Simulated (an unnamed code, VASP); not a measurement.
# SnS: results and run times by method

The system is a crystal of composition SnS. A run at the G₀W₀@PBE level (4 atoms, 4×4×4 k mesh) finished in 50 s in the unnamed code, on one NVIDIA H100 GPU and 2 threads of an AMD EPYC 7R13 (Zen 3).

Cell: 4 atoms, space group Cmcm, edges of 6.135, 6.135 and 4.065 Å, angles of 90°, 90° and 141.3°, 23.89 Å³ per atom. Single points, computed with the unnamed code. Settings: no spin polarisation.

| Method | Basis | k mesh | Gap (eV) | Pressure (GPa) | Largest force (eV/Å) | Wall time | Hardware | Notes |
| --- | --- | --- | --- | --- | --- | --- | --- | --- |
| PBE | PAW, 420 eV | 4×4×4 | 0.43 | 2.1 | 0.171 | 0.59 s | 4 threads, AMD EPYC 9R45 (Zen 5) | also forces and stress |
| r²SCAN | PAW, 500 eV | 6×6×6 | 0.52 | 0.9 | 0.026 | 7.8 s | 4 threads, Arm Neoverse V1 | also forces, stress, bands on a path and fields on a grid |
| HF | PAW, 420 eV | 4×4×4 | 5.15 | 7.0 | 0.625 | 85 s | 4 threads, Arm Neoverse V1 | also forces, stress and bands on a path |
| HSE06 | PAW, 420 eV | 4×4×4 | 0.80 | 0.5 | 0.118 | 82 s | 1 × NVIDIA H100 + 2 threads, AMD EPYC 7R13 (Zen 3) | also forces, stress and bands on a path |
| PBE0 | PAW, 420 eV | 4×4×4 | 1.40 | 0.5 | 0.136 | 73 s | 4 threads, Arm Neoverse V1 | also forces, stress, bands on a path and fields on a grid |
| G₀W₀@HSE06 | PAW, 420 eV | 4×4×4 | 0.98 | – | – | 2.3 min | 1 × NVIDIA H100 + 2 threads, AMD EPYC 7R13 (Zen 3) | 524 empty bands; screening to 180 eV; contour deformation |
| G₀W₀@PBE | PAW, 420 eV | 4×4×4 | 0.79 | – | – | 50 s | 1 × NVIDIA H100 + 2 threads, AMD EPYC 7R13 (Zen 3) | 524 empty bands; screening to 180 eV; contour deformation |
| G₀W₀@PBE0 | PAW, 420 eV | 4×4×4 | 1.12 | – | – | 2.2 min | 1 × NVIDIA H100 + 2 threads, AMD EPYC 7R13 (Zen 3) | 524 empty bands; screening to 180 eV; contour deformation |

No ratio to PBE is drawn for the higher levels, since the runs differ in hardware and settings. The gap is 0.37 eV wider with HSE06 than with PBE. The 0.98 eV of G₀W₀@HSE06 is a quasiparticle gap; its starting point has 0.80 eV.

Starting cell: 4 atoms, space group Cmcm, edges of 6.103, 6.103 and 4.177 Å, angles of 90°, 90° and 140.3°, 24.86 Å³ per atom. Relaxations of cell and atoms, run with the unnamed code. Settings: plane waves to 420 eV with PAW; no spin polarisation.

| Method | k mesh | Relaxed volume (Å³/atom) | Gap (eV) | Wall time | Hardware |
| --- | --- | --- | --- | --- | --- |
| PBE | 7×7×7 | 25.08 | 0.56 | 30 s | 2 threads, Intel Xeon at 2.7 GHz |
| PBE0 | 4×4×4 | 24.70 | 1.59 | 3.7 min | 2 threads, Arm Neoverse V2 |

No cost ratio is given, since the runs differ in hardware and settings.

Starting cell: 4 atoms, space group Cmcm, edges of 6.029, 6.029 and 4.062 Å, angles of 90°, 90° and 140.7°, 23.37 Å³ per atom. Relaxation of cell and atoms, computed with the unnamed code. Further output: fields on a grid. Settings: plane waves to 500 eV with PAW; a 6×6×6 k mesh; no spin polarisation. r²SCAN+rVV10 took 55 s on 4 threads of an Arm Neoverse V1. Result: relaxed volume 23.89 Å³/atom, gap 0.49 eV.

Cell: 4 atoms, space group Cmcm, edges of 6.103, 6.103 and 4.177 Å, angles of 90°, 90° and 140.3°, 24.86 Å³ per atom. Single points, computed with VASP 6.6.1. Settings: no spin polarisation.

| Method | Basis | k mesh | Gap (eV) | Pressure (GPa) | Largest force (eV/Å) | Hardware | Notes |
| --- | --- | --- | --- | --- | --- | --- | --- |
| PBE | PAW (S, Sn_d), 520 eV | 7×7×7 | 0.84 | −1.4 | 0.428 | 1 MPI rank, Intel Xeon Platinum 8375C (Ice Lake) | also forces and stress |
| HSE06 | PAW (S, Sn_d), 520 eV | 4×4×4 | 1.24 | −3.1 | 0.708 | 1 MPI rank, AMD EPYC 9R14 (Zen 4) | PRECFOCK = Fast; also forces and stress |
| G₀W₀@LDA | PAW (S_GW, Sn_d_GW), 500 eV | 4×4×4 | 1.19 | – | – | 4 MPI ranks, Intel Xeon Platinum 8559C (Emerald Rapids) | 316 bands; screening to 120 eV; PRECFOCK = Fast |

The 1.19 eV of G₀W₀@LDA is a quasiparticle gap; its starting point has 0.77 eV. HSE06 includes a first step with PBE.

Each step of the G₀W₀@LDA run was launched with `mpirun -np 4 vasp_std > vasp.out`.

Each time is the wall time of a single run on a shared host, where other jobs can slow it. Other jobs may have used the GPU too. The unnamed code was a development build of December 2026, and later builds may differ in speed. Gaps are read on the k mesh, which can miss the band edges. Results belong to these settings; their convergence is not shown here.
